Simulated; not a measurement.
How long does PBE0 take for C2H6Cl4N2Si2?

C2H6Cl4N2Si2 has 16 atoms, and is taken here as neutral and with spin multiplicity 3, which need not be its ground state. A run at the PBE0-D4/def2-TZVP level (382 basis functions) needed 7.5 s, on one NVIDIA H100 GPU and 2 threads of an AMD EPYC 7R13 (Zen 3).

Neighbour distances include: Si–Cl 2.07 Å, Si–Si 2.50 Å, Si–N 1.74 Å, C–N 1.45 Å. Single points, run with an electronic-structure code. Settings: def2-TZVP (382 functions); unrestricted; no search from other starts. Each one ran with one NVIDIA H100 GPU and 2 threads of an AMD EPYC 7R13 (Zen 3).

Method     Energy (hartree)  Wall time  Notes
PBE-D4     −2608.15617       6.0 s      started from an earlier run
r²SCAN-D4  −2609.13895       15 s       started from an earlier run
PBE0-D4    −2608.35109       7.5 s

No ratio to PBE-D4 is drawn for r²SCAN-D4 or PBE0-D4, because of different settings or a start from an earlier run.

The PBE0-D4 run was launched with:
    dft run in.yaml --threads 2 --pin off --events-out ev --progress --plain --max-ram 20480MiB --backend cuda --devices 0, --max-vram 18GiB

Times are wall-clock times, each measured once on a shared host, where other jobs can slow it. Other jobs may have used the GPU too. The times of the program are those of a development build of December 2026. The results hold for the settings shown, and need not be converged.
